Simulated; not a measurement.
# What PBE and r²SCAN cost for InGa3P4

The system is a periodic cell of composition InGa3P4. A relaxation of cell and atoms at the r²SCAN level (16 atoms, 4×4×4 k mesh) took 45 s, on 8 threads of an AMD EPYC 9R45 (Zen 5). Every run below took under five minutes.

Starting cell: 16 atoms, space group P1, edges of 6.804, 6.804 and 7.857 Å, angles of 90°, 106.8° and 99.6°, 21.43 Å³ per atom. Relaxations of cell and atoms, run with an electronic-structure code. Settings: a 4×4×4 k mesh; no spin polarisation.
- LDA (plane waves to 420 eV with PAW (an earlier set)): 83 s on 8 threads of an Arm Neoverse V1; relaxed volume 20.76 Å³/atom, gap 1.41 eV
- PBE (plane waves to 420 eV with PAW (an earlier set)): 83 s on 8 threads of an Arm Neoverse V1; relaxed volume 22.19 Å³/atom, gap 1.16 eV
- r²SCAN (plane waves to 500 eV with PAW (an earlier set)): 45 s on 8 threads of an AMD EPYC 9R45 (Zen 5); relaxed volume 21.56 Å³/atom, gap 1.86 eV

No ratio to PBE is drawn for r²SCAN, since the runs differ in hardware and settings.

The r²SCAN run was launched with `dft run input.yaml --threads 8 --pin off --max-ram 22528MiB --backend cpu --events-out ev --progress --plain --runs-dir out`.

Each time is the wall time of a single run on a shared host, where other jobs can slow it. The program was a development build of December 2026, and later builds may differ in speed. Gaps are read on the k mesh, which can miss the band edges. The results hold for the settings shown, and need not be converged.
